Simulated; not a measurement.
# Timings for CH7BCl2OSi: LDA, CCSD(T) and more

CH7BCl2OSi (SMILES C[B-](Cl)(Cl)[OH+][SiH3]) has 13 atoms, and is taken here as neutral and with spin multiplicity 1. A run at the CCSD(T)/def2-TZVPP level (317 basis functions) took 22 min, on 4 threads of an Arm Neoverse V1.

Neighbour distances include: B–Cl 1.84 to 1.85 Å, Si–O 1.73 Å, B–O 1.62 Å, B–C 1.58 Å. Single points, run with an electronic-structure code. Each one ran with 4 threads of an Arm Neoverse V1.

| Method | Basis | Energy (hartree) | Correlation energy (hartree) | HOMO–LUMO gap (eV) | Dipole (D) | Wall time | Notes |
| --- | --- | --- | --- | --- | --- | --- | --- |
| LDA | def2-TZVPP (317 functions) | −1347.15284 | – | 4.92 | – | 2.4 s |  |
| revPBE-D4 | def2-TZVPP (317 functions) | −1352.26349 | – | 5.08 | – | 3.9 s |  |
| B97M-V | def2-TZVPP (317 functions) | −1352.19172 | – | 5.65 | – | 17 s |  |
| r²SCAN-D4 | def2-TZVPP (317 functions) | −1352.34980 | – | 5.79 | 4.33 | 9.5 s | also forces |
| CAM-B3LYP-D4 | def2-TZVPP (317 functions) | −1352.49269 | – | 9.59 | – | 8.0 s |  |
| HSE06-D4 | def2-TZVPP (317 functions) | −1351.89859 | – | 6.50 | – | 7.5 s |  |
| PBE0-D4 | def2-TZVPP (317 functions) | −1351.92962 | – | 7.27 | – | 7.0 s |  |
| B2PLYP | def2-TZVPP (317 functions) | −1352.01573 | – | – | – | 11 s | 18 frozen orbitals |
| MP2 | def2-QZVPP (591 functions) | −1350.82426 | −1.13468 | – | – | 50 s | 18 frozen orbitals |
| RPA@PBE | def2-TZVPP (317 functions) | −1351.32298 | −1.74794 | – | – | 11 s | 18 frozen orbitals |
| CCSD(T) | def2-TZVPP (317 functions) | −1350.80783 | −1.15932 | – | – | 22 min | 18 frozen orbitals |

At the same numerical settings on the same kind of machine, B2PLYP/def2-TZVPP took about 4.6 times as long as LDA/def2-TZVPP, RPA@PBE/def2-TZVPP about 4.6 times and CCSD(T)/def2-TZVPP about 540 times. No ratio to LDA/def2-TZVPP is drawn for r²SCAN-D4/def2-TZVPP or MP2/def2-QZVPP, since the runs differ in settings.

The CCSD(T)/def2-TZVPP run was launched with `dft run in.yaml --threads 4 --pin off --events-out ev --progress --plain --max-ram 11315MiB`.

Times are wall-clock times, each measured once on a host shared with other jobs, which makes it rough. The program was a development build of December 2026, and later builds may differ in speed. Unless noted, its times include a search for a lower state from other starts. The results hold for the settings shown, and need not be converged.
